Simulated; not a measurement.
# How long does MP2 take for Zn3Te4?

Zn3Te4 has 7 atoms, and is taken here as neutral and with spin multiplicity 1. A run at the MP2/def2-SVP level (197 basis functions) took 13 s, on 4 threads of an Arm Neoverse V1, building on an earlier run. Every run below took under a minute.

Neighbour distances: Te–Te 2.87 Å, Zn–Te 2.50 to 3.19 Å, Zn–Zn 2.83 Å. Single points, run with an electronic-structure code. Settings: no search from other starts; core potential; started from an earlier run. Each one ran with 4 threads of an Arm Neoverse V1.
- PBE-D4 (def2-TZVP, 344 functions; also forces): 15 s; energy −6409.73016 hartree, HOMO–LUMO gap 0.92 eV, dipole 0.52 D
- r²SCAN-D4 (def2-TZVP, 344 functions): 28 s; energy −6410.90273 hartree, HOMO–LUMO gap 1.01 eV
- PBE0-D4 (def2-TZVP, 344 functions): 39 s; energy −6409.83924 hartree, HOMO–LUMO gap 2.02 eV
- r²SCANh-D4 (def2-TZVP, 344 functions): 46 s; energy −6410.80912 hartree, HOMO–LUMO gap 1.44 eV
- B2PLYP (def2-TZVP, 344 functions; 43 frozen orbitals): 53 s; energy −6408.89118 hartree
- MP2 (def2-SVP, 197 functions; 43 frozen orbitals): 13 s; energy −6402.20954 hartree, correlation energy −1.37586 hartree

No ratio to PBE-D4/def2-TZVP is drawn for the higher levels, since the runs differ in settings.

The MP2/def2-SVP run was launched with `dft run in.yaml --threads 4 --pin off --events-out ev --progress --plain --max-ram 4787MiB`.

Each time is the wall time of a single run on a shared host, where other jobs can slow it. The program was a development build of December 2026, and later builds may differ in speed. The results hold for the settings shown, and need not be converged.
